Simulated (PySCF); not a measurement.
# C3H5FO2: results and run times by method

C3H5FO2 (SMILES OCC1OC1F) has 11 atoms, and is taken here as neutral and with spin multiplicity 1. An NMR calculation at the B3LYP/6-311+G(2d,p) level (192 basis functions) finished in 15 s in PySCF, on 1 thread of an Arm Neoverse V2. Every run below took under a minute.

Neighbour distances include: C–F 1.35 Å, C–O 1.37 to 1.42 Å, C–C 1.46 to 1.52 Å, O–H 0.96 Å. NMR calculations with field gradients, computed with PySCF 2.14.0 (with in-house routines). Settings: density fitting.
- OPBE (IGLO-III, 260 functions): 31 s on 1 thread of an Arm Neoverse V2; mean C shielding 112.5 ppm, mean H shielding 28.32 ppm, HOMO–LUMO gap 6.42 eV
- B3LYP (6-311+G(2d,p), 192 functions): 15 s on 1 thread of an Arm Neoverse V2; mean C shielding 111.3 ppm, mean H shielding 28.69 ppm, HOMO–LUMO gap 7.98 eV
- PBE0 (pcSseg-1, 127 functions; also fields on a grid): 21 s on 1 thread of an Arm Neoverse N1; mean C shielding 115.6 ppm, mean H shielding 28.29 ppm, HOMO–LUMO gap 9.42 eV

No ratio to OPBE/IGLO-III is drawn for B3LYP/6-311+G(2d,p) or PBE0/pcSseg-1, since the runs differ in hardware or settings.

Each time is the wall time of a single run on a shared host, where other jobs can slow it. The results hold for the settings shown, and need not be converged.
